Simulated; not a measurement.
Timings for C3H7FMgO: HF and r²SCAN

C3H7FMgO has 13 atoms, and is taken here as neutral and with spin multiplicity 1. A run at the r²SCAN-D4/def2-SVP level (123 basis functions) finished in 3.6 s, on 2 threads of an AMD EPYC 7R43 (Zen 3).

Neighbour distances include: Mg–F 1.72 Å, Mg–O 1.75 Å, Mg–C 2.69 Å, C–O 1.38 Å. Single points, run with an electronic-structure code. Hardware for each run: 2 threads of an AMD EPYC 7R43 (Zen 3).

Method     Basis                     Energy (hartree)  HOMO–LUMO gap (eV)  Wall time  Notes
r²SCAN-D4  def2-SVP (123 functions)  −493.28902        3.45                3.6 s      no search from other starts
HF         STO-3G (41 functions)     −485.34721        –                   0.45 s

No ratio is drawn from the two times, since the runs differ in settings.

The r²SCAN-D4/def2-SVP run was launched with:
    dft run input.yaml --threads 2 --pin off --max-ram 5220MiB --events-out events.jsonl --progress --plain --runs-dir runs

Times are wall-clock times, each measured once on a shared host, where other jobs can slow it. The times of the program are those of a development build of December 2026. Unless noted, its times include a search for a lower state from other starts. Results belong to these settings; their convergence is not shown here.
